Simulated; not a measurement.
# What PBEsol and HSE06 cost for In32O47F

The system is a supercell of composition In32O47F with a charge of −1 per cell. A run at the HSE06 level (80 atoms, 1×1×1 shifted k mesh) took 25 s, on one NVIDIA GB200 GPU and 8 threads of an Arm Neoverse V2. Every run below took under a minute.

Cell: 80 atoms, edges of 10.161 Å, angles of 90°, 13.12 Å³ per atom. Single point with forces, populations and analysis of states, run with an electronic-structure code. Settings: plane waves to 420 eV with PAW; a 1×1×1 shifted k mesh; no spin polarisation; symmetry off. HSE06 took 25 s on one NVIDIA GB200 GPU and 8 threads of an Arm Neoverse V2. Result: gap 1.65 eV, largest force 0.118 eV/Å.

At one k point in this cell, the results of HSE06 may be off.

Starting cell: 80 atoms, edges of 10.161 Å, angles of 90°, 13.12 Å³ per atom. Its atoms' positions may differ from those above. Relaxation of the atoms, run with an electronic-structure code. Further output: populations. Settings: plane waves to 420 eV with PAW; a 1×1×1 shifted k mesh; no spin polarisation; symmetry off. PBEsol took 4.1 s on one NVIDIA GB200 GPU and 8 threads of an Arm Neoverse V2. Result: gap 1.40 eV.

The HSE06 run was launched with `dft run in.yaml --threads 8 --pin off --max-ram 118750MiB --runs-dir r --events-out ev --progress --plain --backend cuda --devices 0, --max-vram 170GiB`.

Times are wall-clock times, each measured once on a host shared with other jobs, which makes it rough. Other jobs may have used the GPU too. The times of the program are those of a development build of December 2026. Gaps lie between the cell's highest filled and lowest empty level on the k mesh. Results belong to these settings; their convergence is not shown here.
